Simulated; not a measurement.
# C5H7NO2 at 3 levels of theory: results, times and hardware

C5H7NO2 (SMILES C=COC(C)=NC=O) has 15 atoms, and is taken here as neutral and with spin multiplicity 1. A run at the CCSD(T)/def2-SVP level (147 basis functions) needed 1.8 min, on 2 threads of an Arm Neoverse V1. Every run below took under five minutes.

Neighbour distances: C–O 1.21 to 1.38 Å, C–N 1.28 to 1.39 Å, C–C 1.33 to 1.50 Å, C–H 1.09 to 1.12 Å. Single points, run with an electronic-structure code. Each run used 2 threads of an Arm Neoverse V1.

| Method | Basis | Energy (hartree) | Correlation energy (hartree) | Wall time | Notes |
| --- | --- | --- | --- | --- | --- |
| MP2 | def2-TZVPP (346 functions) | −399.17240 | −1.45887 | 25 s | 8 frozen orbitals |
| CCSD(T) | def2-SVP (147 functions) | −398.53013 | −1.27781 | 1.8 min | 8 frozen orbitals |

No ratio is drawn from the two times, since the runs differ in settings.

Another geometry was used too. Neighbour distances: C–O 1.20 to 1.37 Å, C–N 1.25 to 1.34 Å, C–C 1.32 to 1.50 Å, C–H 1.07 to 1.11 Å. Single point, run with an electronic-structure code. Settings: def2-SVP (147 functions); no search from other starts. r²SCAN-D4 took 4.2 s on 2 threads of an Arm Neoverse V1. Result: energy −399.38111 hartree, HOMO–LUMO gap 4.54 eV.

The CCSD(T)/def2-SVP run was launched with `dft run input.yaml --threads 2 --pin off --max-ram 5220MiB --events-out events.jsonl --progress --plain --runs-dir runs`.

Times are wall-clock times, each measured once on a shared host, where other jobs can slow it. The program was a development build of December 2026, and later builds may differ in speed. Unless noted, its times include a search for a lower state from other starts. Results belong to these settings; their convergence is not shown here.
